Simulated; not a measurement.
The cost of calculations on C3H12BNO

C3H12BNO (SMILES BN.CCOC) has 18 atoms, and is taken here as neutral and with spin multiplicity 1. A run at the r²SCAN-D4/def2-SVP level (144 basis functions) needed 1.3 s, on 4 threads of an Arm Neoverse V2. Every run below took under ten seconds.

Neighbour distances include: C–O 1.41 Å, C–C 1.53 Å, B–N 1.37 Å, N–H 1.01 Å. No bond of normal length joins C3H8O and BNH4, which come within 2.07 Å. Single points, run with an electronic-structure code. Each run used 4 threads of an Arm Neoverse V2.

Method     Basis                     Energy (hartree)  Wall time  Notes
r²SCAN-D4  def2-SVP (144 functions)  −276.00357        1.3 s      no search from other starts
HF         STO-3G (42 functions)     −271.18417        0.14 s

No cost ratio is given, since the runs differ in settings.

The r²SCAN-D4/def2-SVP run was launched with:
    dft run input.yaml --threads 4 --pin off --max-ram 7830MiB --events-out events.jsonl --progress --plain --runs-dir runs

Times are wall-clock times, each measured once on a host shared with other jobs, which makes it rough. The times of the program are those of a development build of December 2026. Unless noted, its times include a search for a lower state from other starts. The results hold for the settings shown, and need not be converged.
